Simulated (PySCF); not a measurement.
# The cost of calculations on C5H8O4

C5H8O4 (SMILES O=C(O)C1OCCCO1) has 17 atoms, and is taken here as neutral and with spin multiplicity 1. A TDDFT calculation at the PBE0/def2-SVPD level (256 basis functions) needed 57 s in PySCF, on 1 thread of an Arm Neoverse V1. Every run below took under a minute.

Neighbour distances: C–O 1.20 to 1.42 Å, C–C 1.53 to 1.55 Å, O–H 0.97 Å, C–H 1.09 to 1.10 Å. TDDFT calculations with polarisability, computed with PySCF 2.14.0 (with in-house routines). Settings: density fitting. Each run used 1 thread of an Arm Neoverse V1.
- PW91 (cc-pVDZ, 166 functions; 3 singlets): 35 s; lowest singlet excitation 4.89 eV, HOMO–LUMO gap 4.69 eV
- PBE0 (def2-SVPD, 256 functions; 6 singlets and 2 triplets): 57 s; lowest singlet excitation 5.34 eV, HOMO–LUMO gap 7.23 eV

No ratio is drawn from the two times, since the runs differ in settings.

Times are wall-clock times, each measured once on a shared host, where other jobs can slow it. Results belong to these settings; their convergence is not shown here.
